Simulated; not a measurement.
What PBE and CCSD(T) cost for GeSi4H12O

GeSi4H12O has 18 atoms, and is taken here as neutral and with spin multiplicity 1. A run at the CCSD(T)/def2-TZVPP level (415 basis functions) needed 13 s, on one NVIDIA H100 GPU and 4 threads of an AMD EPYC 7R13 (Zen 3). Every run below took under a minute.

Neighbour distances include: Ge–O 1.78 Å, Si–Si 2.34 to 2.35 Å, Si–O 1.65 Å, Ge–H 1.53 to 1.54 Å. The geometry need not be a minimum. Single points, run with an electronic-structure code. Each one ran with one NVIDIA H100 GPU and 4 threads of an AMD EPYC 7R13 (Zen 3).

Method     Basis                       Energy (hartree)  Correlation energy (hartree)  HOMO–LUMO gap (eV)  Wall time  Notes
BLYP-D4    def2-TZVPP (415 functions)  −3317.56767       –                             –                   1.8 s
PBE-D4     def2-TZVPP (415 functions)  −3316.52380       –                             –                   2.7 s
B97M-V     def2-TZVPP (415 functions)  −3316.83019       –                             –                   3.6 s
r²SCAN-D4  def2-TZVPP (415 functions)  −3317.37637       –                             –                   2.0 s
B3LYP-D4   def2-TZVPP (415 functions)  −3317.69992       –                             –                   2.5 s
PBE0-D4    def2-TZVPP (415 functions)  −3316.70340       –                             6.26                2.3 s
ωB97M-V    def2-TZVPP (415 functions)  −3317.26529       –                             –                   3.4 s
B2PLYP     def2-TZVPP (415 functions)  −3316.61127       –                             –                   3.3 s      30 frozen orbitals
MP2        def2-QZVPP (786 functions)  −3314.47760       −1.32229                      –                   4.3 s      30 frozen orbitals
RPA@PBE    def2-TZVPP (415 functions)  −3314.76475       −1.80692                      –                   2.9 s      30 frozen orbitals
CCSD(T)    def2-TZVPP (415 functions)  −3314.20782       −1.13458                      –                   13 s       30 frozen orbitals

No ratio to PBE-D4/def2-TZVPP is drawn for the higher levels, because of different settings or a GPU on a shared host.

The CCSD(T)/def2-TZVPP run was launched with:
    dft run in.yaml --threads 4 --pin off --events-out ev --progress --plain --max-ram 41984MiB --backend cuda --devices 0, --max-vram 37GiB

Times are wall-clock times, each measured once on a host shared with other jobs, which makes it rough. Other jobs may have used the GPU too. The program was a development build of December 2026, and later builds may differ in speed. Unless noted, its times include a search for a lower state from other starts. The results hold for the settings shown, and need not be converged.
